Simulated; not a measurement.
# What PBE and PBE0 cost for Cd8Te9

Cd8Te9 has 17 atoms, and is taken here with a charge of −1 and with spin multiplicity 2. A run at the PBE0-D4/def2-SVP level (482 basis functions) needed 6.0 s, on one NVIDIA H100 GPU and 2 threads of an AMD EPYC 7R13 (Zen 3), building on an earlier run. Every run below took under a minute.

Neighbour distances: Te–Te 2.80 to 3.27 Å, Cd–Te 2.71 to 3.39 Å, Cd–Cd 2.86 to 3.49 Å. Single points, run with an electronic-structure code. Settings: def2-SVP (482 functions); unrestricted; no search from other starts; density fitting; core potential; started from an earlier run. Each run used one NVIDIA H100 GPU and 2 threads of an AMD EPYC 7R13 (Zen 3).
- BLYP-D4: 6.5 s; energy −3753.97401 hartree
- PBE-D4 (also forces): 11 s; energy −3754.72579 hartree
- r²SCAN-D4: 10 s; energy −3756.08902 hartree
- PBE0-D4: 6.0 s; energy −3754.76703 hartree

No ratio to PBE-D4 is drawn for r²SCAN-D4 or PBE0-D4, since the runs differ in settings.

The PBE0-D4 run was launched with `dft run in.yaml --threads 2 --pin off --events-out ev --progress --plain --max-ram 22528MiB --backend cuda --devices 0, --max-vram 18GiB`.

Times are wall-clock times, each measured once on a host shared with other jobs, which makes it rough. Other jobs may have used the GPU too. The program was a development build of December 2026, and later builds may differ in speed. Results belong to these settings; their convergence is not shown here.
